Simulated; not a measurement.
# SiN2H at 10 levels of theory: results, times and hardware

SiN2H has 4 atoms, and is taken here with a charge of +1 and with spin multiplicity 1. A run at the CCSDT(Q)/cc-pVDZ level (51 basis functions) took 21 s, on 1 thread of an Arm Neoverse V1. Every run below took under a minute.

Neighbour distances: Si–N 1.66 Å, N–N 1.55 Å, Si–H 1.47 Å. Single points, computed with an electronic-structure code. Each run used 1 thread of an Arm Neoverse V1.

| Method | Basis | Energy (hartree) | Correlation energy (hartree) | Wall time | Notes |
| --- | --- | --- | --- | --- | --- |
| PBE | cc-pVDZ (51 functions) | −398.84236 | – | 1.5 s | unrestricted |
| r²SCAN | cc-pVDZ (51 functions) | −399.01506 | – | 7.0 s | unrestricted |
| HF | cc-pVDZ (51 functions) | −397.93401 | – | 1.2 s | unrestricted |
| B3LYP | cc-pVDZ (51 functions) | −399.11654 | – | 2.1 s | unrestricted |
| PBE0 | cc-pVDZ (51 functions) | −398.84993 | – | 2.9 s | unrestricted |
| ωB97M-V | cc-pVDZ (51 functions) | −399.05656 | – | 7.0 s | unrestricted |
| PBE-QIDH | cc-pVDZ (51 functions) | −398.70434 | – | 8.0 s | 7 frozen orbitals; unrestricted |
| RPA@PBE | cc-pVDZ (51 functions) | −398.53667 | −0.65054 | 2.5 s | 7 frozen orbitals; unrestricted |
| CCSD(T) | def2-SVP (51 functions) | −398.17182 | −0.43303 | 7.0 s | 7 frozen orbitals; unrestricted |
| CCSDT(Q) | cc-pVDZ (51 functions) | −398.37491 | −0.45179 | 21 s | 7 frozen orbitals |

No ratio to PBE/cc-pVDZ is drawn for the higher levels, because of different settings or searches for a lower state. ⟨S²⟩ of the unrestricted determinant reaches 0.54, against 0.00 for a pure spin state. The T1 diagnostic reaches 0.081, so coupled cluster is less dependable here than usual.

The CCSDT(Q)/cc-pVDZ run was launched with `dft run in.yaml --threads 1 --pin off --events-out ev --progress --plain --max-ram 2393MiB`.

Each time is the wall time of a single run on a shared host, where other jobs can slow it. The program was a development build of December 2026, and later builds may differ in speed. Unless noted, its times include a search for a lower state from other starts. The results hold for the settings shown, and need not be converged.
